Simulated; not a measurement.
# The cost of calculations on B2SiH5O

B2SiH5O has 9 atoms, and is taken here with a charge of +1 and with spin multiplicity 1. A run at the CCSD(T)/def2-TZVPP level (205 basis functions) needed 71 s, on 2 threads of an Arm Neoverse V1. Every run below took under five minutes.

Neighbour distances include: Si–O 1.59 Å, B–Si 1.92 Å, B–B 1.53 Å, Si–H 1.48 Å. Single points, run with an electronic-structure code. Settings: def2-TZVPP (205 functions). Each run used 2 threads of an Arm Neoverse V1.

| Method | Energy (hartree) | Correlation energy (hartree) | HOMO–LUMO gap (eV) | Wall time | Notes |
| --- | --- | --- | --- | --- | --- |
| PBE-D4 | −416.86004 | – | – | 2.6 s |  |
| r²SCAN-D4 | −417.07551 | – | – | 5.5 s |  |
| B3LYP-D4 | −417.21643 | – | – | 3.5 s |  |
| PBE0-D4 | −416.89958 | – | 5.82 | 3.4 s |  |
| ωB97M-V | −417.09678 | – | – | 11 s |  |
| CCSD(T) | −416.45395 | −0.60510 | – | 71 s | 8 frozen orbitals |

With matching settings and hardware, r²SCAN-D4 took about 2.2 times as long as PBE-D4, ωB97M-V about 4.3 times and CCSD(T) about 28 times.

The CCSD(T) run was launched with `dft run in.yaml --threads 2 --pin off --events-out ev --progress --plain --max-ram 4352MiB`.

Each time is the wall time of a single run on a shared host, where other jobs can slow it. The program was a development build of December 2026, and later builds may differ in speed. Unless noted, its times include a search for a lower state from other starts. Results belong to these settings; their convergence is not shown here.
